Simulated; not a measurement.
How long does CCSD(T) take for Si3H7OF?

Si3H7OF (SMILES O[SiH2][SiH2][SiH2]F) has 12 atoms, and is taken here as neutral and with spin multiplicity 1. A run at the CCSD(T)/def2-TZVPP level (286 basis functions) finished in 3.9 min, on 4 threads of an Arm Neoverse V2. Every run below took under five minutes.

Neighbour distances include: Si–Si 2.34 Å, Si–F 1.61 Å, Si–O 1.66 Å, Si–H 1.48 to 1.49 Å. Single points, computed with an electronic-structure code. Each one ran with 4 threads of an Arm Neoverse V2.

Method     Basis                       Energy (hartree)  Correlation energy (hartree)  HOMO–LUMO gap (eV)  Dipole (D)  Wall time  Notes
PBE-D4     def2-TZVPP (286 functions)  −1047.33268       –                             5.00                2.56        2.8 s      also forces
r²SCAN-D4  def2-TZVPP (286 functions)  −1047.80419       –                             5.55                2.62        5.5 s      also forces
B3LYP-D4   def2-TZVPP (286 functions)  −1048.04724       –                             6.59                2.69        6.0 s      also forces
PBE0-D4    def2-TZVPP (286 functions)  −1047.42284       –                             6.96                –           3.6 s
ωB97X-V    def2-TZVPP (286 functions)  −1047.76565       –                             11.22               –           9.5 s
B2PLYP     def2-TZVPP (286 functions)  −1047.49337       –                             –                   –           6.5 s      17 frozen orbitals
MP2        def2-QZVPP (534 functions)  −1046.36306       −0.93326                      –                   –           25 s       17 frozen orbitals
CCSD(T)    def2-TZVPP (286 functions)  −1046.34164       −0.94770                      –                   –           3.9 min    17 frozen orbitals

At the same numerical settings on the same kind of machine, r²SCAN-D4/def2-TZVPP took about 2.0 times as long as PBE-D4/def2-TZVPP, and B3LYP-D4/def2-TZVPP about 2.2 times. No ratio to PBE-D4/def2-TZVPP is drawn for the other higher levels, since the runs differ in settings.

The CCSD(T)/def2-TZVPP run was launched with:
    dft run in.yaml --threads 4 --pin off --events-out ev --progress --plain --max-ram 10444MiB

Each time is the wall time of a single run on a host shared with other jobs, which makes it rough. The times of the program are those of a development build of December 2026. Unless noted, its times include a search for a lower state from other starts. The results hold for the settings shown, and need not be converged.
